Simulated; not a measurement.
# The cost of calculations on CH5FSSi

CH5FSSi (SMILES FC[SiH2]S) has 9 atoms, and is taken here as neutral and with spin multiplicity 1. A run at the CCSD(T)/def2-TZVPP level (216 basis functions) finished in 84 s, on 2 threads of an Arm Neoverse V2. Every run below took under five minutes.

Neighbour distances include: Si–S 2.13 Å, Si–C 1.89 Å, C–F 1.39 Å, S–H 1.34 Å. Single points, run with an electronic-structure code. Hardware for each run: 2 threads of an Arm Neoverse V2.

| Method | Basis | Energy (hartree) | Correlation energy (hartree) | HOMO–LUMO gap (eV) | Dipole (D) | Wall time | Notes |
| --- | --- | --- | --- | --- | --- | --- | --- |
| LDA | def2-TZVPP (216 functions) | −825.17739 | – | 5.38 | – | 1.4 s |  |
| BLYP-D4 | def2-TZVPP (216 functions) | −828.71492 | – | 5.50 | – | 2.2 s |  |
| B97M-V | def2-TZVPP (216 functions) | −828.52821 | – | 6.19 | – | 11 s |  |
| r²SCAN-D4 | def2-TZVPP (216 functions) | −828.62105 | – | 6.23 | 1.35 | 5.5 s | also forces |
| HSE06-D4 | def2-TZVPP (216 functions) | −828.31816 | – | 6.90 | – | 3.5 s |  |
| PBE0-D4 | def2-TZVPP (216 functions) | −828.33918 | – | 7.68 | – | 3.2 s |  |
| r²SCAN0-D4 | def2-TZVPP (216 functions) | −828.59658 | – | 8.12 | – | 6.0 s |  |
| PBE-QIDH | def2-TZVPP (216 functions) | −828.14555 | – | – | – | 5.5 s | 12 frozen orbitals |
| MP2 | def2-QZVPP (404 functions) | −827.59439 | −0.78436 | – | – | 19 s | 12 frozen orbitals |
| RPA@PBE | def2-TZVPP (216 functions) | −827.94295 | −1.21344 | – | – | 4.8 s | 12 frozen orbitals |
| CCSD(T) | def2-TZVPP (216 functions) | −827.58207 | −0.79863 | – | – | 84 s | 12 frozen orbitals |

At the same numerical settings on the same kind of machine, PBE-QIDH/def2-TZVPP took about 4.1 times as long as LDA/def2-TZVPP, RPA@PBE/def2-TZVPP about 3.6 times and CCSD(T)/def2-TZVPP about 62 times. No ratio to LDA/def2-TZVPP is drawn for r²SCAN-D4/def2-TZVPP or MP2/def2-QZVPP, since the runs differ in settings.

The CCSD(T)/def2-TZVPP run was launched with `dft run in.yaml --threads 2 --pin off --events-out ev --progress --plain --max-ram 4352MiB`.

Times are wall-clock times, each measured once on a shared host, where other jobs can slow it. The times of the program are those of a development build of December 2026. Unless noted, its times include a search for a lower state from other starts. Results belong to these settings; their convergence is not shown here.
